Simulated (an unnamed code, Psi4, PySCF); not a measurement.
# What CCSD(T) cost for GaNH2Cl2

GaNH2Cl2 (SMILES [NH2][Ga]([Cl])[Cl]) has 6 atoms, and is taken here as neutral and with spin multiplicity 1. A run at the CCSD(T)/def2-TZVPP level (191 basis functions) finished in 55 s in the unnamed code, on 4 threads of an Arm Neoverse V1.

Neighbour distances: Ga–Cl 2.12 Å, Ga–N 1.79 Å, N–H 1.00 Å. Single points, computed with the unnamed code. Hardware for each run: 4 threads of an Arm Neoverse V1.

| Method | Basis | Energy (hartree) | Correlation energy (hartree) | HOMO–LUMO gap (eV) | Dipole (D) | Wall time | Notes |
| --- | --- | --- | --- | --- | --- | --- | --- |
| LDA | def2-TZVPP (191 functions) | −2894.94947 | – | 4.61 | – | 0.90 s |  |
| BLYP-D4 | def2-TZVPP (191 functions) | −2901.45733 | – | 4.58 | – | 1.5 s |  |
| B97M-V | def2-TZVPP (191 functions) | −2900.78514 | – | 5.24 | – | 6.5 s |  |
| r²SCAN-D4 | def2-TZVPP (191 functions) | −2901.30551 | – | 5.32 | 2.66 | 4.0 s | also forces |
| HSE06-D4 | def2-TZVPP (191 functions) | −2900.77116 | – | 6.27 | – | 2.7 s |  |
| PBE0-D4 | def2-TZVPP (191 functions) | −2900.78984 | – | 7.05 | – | 2.5 s |  |
| r²SCANh-D4 | def2-TZVPP (191 functions) | −2901.28940 | – | 6.18 | – | 4.5 s |  |
| PBE-QIDH | def2-TZVPP (191 functions) | −2900.27890 | – | – | – | 3.8 s | 20 frozen orbitals |
| MP2 | def2-QZVPP (346 functions) | −2899.24265 | −1.10963 | – | – | 11 s | 20 frozen orbitals |
| RPA@PBE | def2-TZVPP (191 functions) | −2899.27568 | −1.27459 | – | – | 3.4 s | 20 frozen orbitals |
| CCSD(T) | def2-TZVPP (191 functions) | −2898.93780 | −0.87306 | – | – | 55 s | 20 frozen orbitals |

With matching settings and hardware, PBE-QIDH/def2-TZVPP took about 2.5 times as long as BLYP-D4/def2-TZVPP, RPA@PBE/def2-TZVPP about 2.2 times and CCSD(T)/def2-TZVPP about 37 times. No ratio to BLYP-D4/def2-TZVPP is drawn for r²SCAN-D4/def2-TZVPP or MP2/def2-QZVPP, since the runs differ in settings.

Neighbour distances: Ga–Cl 2.12 Å, Ga–N 1.79 Å, N–H 1.00 Å. Single points, run with PySCF 2.14.0. Settings: def2-TZVPP (191 functions). Each one ran with 1 thread of an Arm Neoverse V1.

| Method | Energy (hartree) | Correlation energy (hartree) | HOMO–LUMO gap (eV) | Dipole (D) | Notes |
| --- | --- | --- | --- | --- | --- |
| PBE-D4 | −2900.67235 | – | 4.69 | 2.62 |  |
| r²SCAN-D4 | −2901.30550 | – | 5.32 | 2.66 |  |
| ωB97M-V | −2901.23584 | – | 11.30 | 2.57 |  |
| B2PLYP | −2900.73931 | – | – | – | 20 frozen orbitals |
| MP2 | −2898.87200 | −0.80726 | – | – | 20 frozen orbitals |

No ratio to PBE-D4 is drawn for the higher levels, since the runs differ in settings.

Another geometry was used too. Neighbour distances: Ga–Cl 2.12 Å, Ga–N 1.79 Å, N–H 1.01 Å. Single points, run with Psi4 1.11. Settings: density fitting. Each run used 2 threads of an Intel Xeon at 2.5 GHz (Skylake/Cascade Lake).

| Method | Basis | Energy (hartree) | Correlation energy (hartree) | HOMO–LUMO gap (eV) | Dipole (D) | Notes |
| --- | --- | --- | --- | --- | --- | --- |
| PBE-D4 | def2-TZVPP (191 functions) | −2900.67247 | – | 4.71 | 2.64 |  |
| r²SCAN-D4 | def2-TZVPP (191 functions) | −2901.30545 | – | 5.34 | 2.68 |  |
| ωB97M-V | def2-TZVPP (191 functions) | −2901.23639 | – | 11.34 | 2.59 |  |
| MP2 | def2-QZVPP (346 functions) | −2899.24219 | −1.10944 | – | – | 20 frozen orbitals; density fitting for correlation |
| CCSD(T) | def2-TZVPP (191 functions) | −2898.93873 | −0.87425 | – | – | 20 frozen orbitals; density fitting for correlation |

No ratio to PBE-D4/def2-TZVPP is drawn for the higher levels, since the runs differ in settings.

The CCSD(T)/def2-TZVPP (unnamed code) run was launched with `dft run in.yaml --threads 4 --pin off --events-out ev --progress --plain --max-ram 10444MiB`.

Each time is the wall time of a single run on a shared host, where other jobs can slow it. The times of the unnamed code are those of a development build of December 2026. Unless noted, its times include a search for a lower state from other starts. The results hold for the settings shown, and need not be converged.
